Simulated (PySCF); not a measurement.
# The cost of calculations on C4H12GeSi

C4H12GeSi (SMILES [GeH3][SiH2]C1CCC1) has 18 atoms, and is taken here as neutral and with spin multiplicity 1. A TDDFT calculation at the PBE0/def2-SVPD level (238 basis functions) finished in 64 s in PySCF, on 1 thread of an Intel Xeon Platinum 8375C (Ice Lake). Every run below took under five minutes.

Neighbour distances include: Ge–Si 2.34 Å, Si–C 1.90 Å, C–C 1.53 to 1.54 Å, Ge–H 1.50 Å. TDDFT calculations with polarisability, computed with PySCF 2.14.0 (with in-house routines). Settings: density fitting. Each run used 1 thread of an Intel Xeon Platinum 8375C (Ice Lake).

| Method | Basis | Lowest singlet excitation (eV) | HOMO–LUMO gap (eV) | Wall time | Notes |
| --- | --- | --- | --- | --- | --- |
| LDA | pcseg-1 (161 functions) | 6.31 | 6.11 | 29 s | 1 singlet and 2 triplets |
| BP86 | def2-SVPD (238 functions) | 6.33 | 6.18 | 77 s | 6 singlets |
| PBE0 | def2-SVPD (238 functions) | 7.03 | 8.09 | 64 s | 6 singlets and 2 triplets |

No ratio to LDA/pcseg-1 is drawn for PBE0/def2-SVPD, since the runs differ in settings.

Each time is the wall time of a single run on a host shared with other jobs, which makes it rough. The results hold for the settings shown, and need not be converged.
